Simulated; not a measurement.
# How long does HSE06 take for ZrTiO4?

The system is a crystal of composition ZrTiO4. A run at the HSE06 level (6 atoms, 6×6×6 k mesh) took 84 s, on one NVIDIA H100 GPU and 2 threads of an AMD EPYC 7R13 (Zen 3).

Cell: 6 atoms, space group I-4m2, edges of 5.784 Å, angles of 140.6°, 140.6° and 56.9°, 12.86 Å³ per atom. Single points with forces, stress and bands on a path, computed with an electronic-structure code. Settings: no spin polarisation.
- PBE (plane waves to 420 eV with PAW; 10×10×10 mesh; also fields on a grid): 16 s on 2 threads of an AMD EPYC 7R13 (Zen 3); gap 2.26 eV, pressure 3.6 GPa, largest force 0.117 eV/Å
- r²SCAN (plane waves to 500 eV with PAW; 10×10×10 mesh; also fields on a grid): 26 s on 2 threads of an AMD EPYC 7R13 (Zen 3); gap 2.62 eV, pressure 0.0 GPa, largest force 0.001 eV/Å
- HSE06 (plane waves to 420 eV with PAW; 6×6×6 mesh; also fields on a grid): 84 s on one NVIDIA H100 GPU and 2 threads of an AMD EPYC 7R13 (Zen 3); gap 3.73 eV, pressure −2.2 GPa, largest force 0.133 eV/Å
- PBE0 (plane waves to 420 eV with PAW; 6×6×6 mesh): 1.7 min on one NVIDIA H100 GPU and 2 threads of an AMD EPYC 7R13 (Zen 3); gap 4.48 eV, pressure −2.3 GPa, largest force 0.138 eV/Å

No ratio to PBE is drawn for r²SCAN, HSE06 or PBE0, since the runs differ in hardware or settings.

Starting cell: 6 atoms, space group I-4m2, edges of 5.825 Å, angles of 140.7°, 140.7° and 56.8°, 13.10 Å³ per atom. Relaxations of cell and atoms, run with an electronic-structure code. Settings: an 8×8×8 k mesh; no spin polarisation. Hardware for each run: 2 threads of an AMD EPYC 7R13 (Zen 3).
- PBEsol (plane waves to 420 eV with PAW): 30 s; relaxed volume 12.74 Å³/atom, gap 2.26 eV
- r²SCAN (plane waves to 500 eV with PAW): 45 s; relaxed volume 12.86 Å³/atom, gap 2.62 eV

No cost ratio is given, since the runs differ in settings.

The r²SCAN (relaxation) run was launched with `dft run input.yaml --threads 2 --pin off --max-ram 29491MiB --backend cpu --events-out ev --progress --plain --runs-dir out`.

Each time is the wall time of a single run on a shared host, where other jobs can slow it. Other jobs may have used the GPU too. The program was a development build of December 2026, and later builds may differ in speed. Gaps are read on the k mesh, which can miss the band edges. The results hold for the settings shown, and need not be converged.
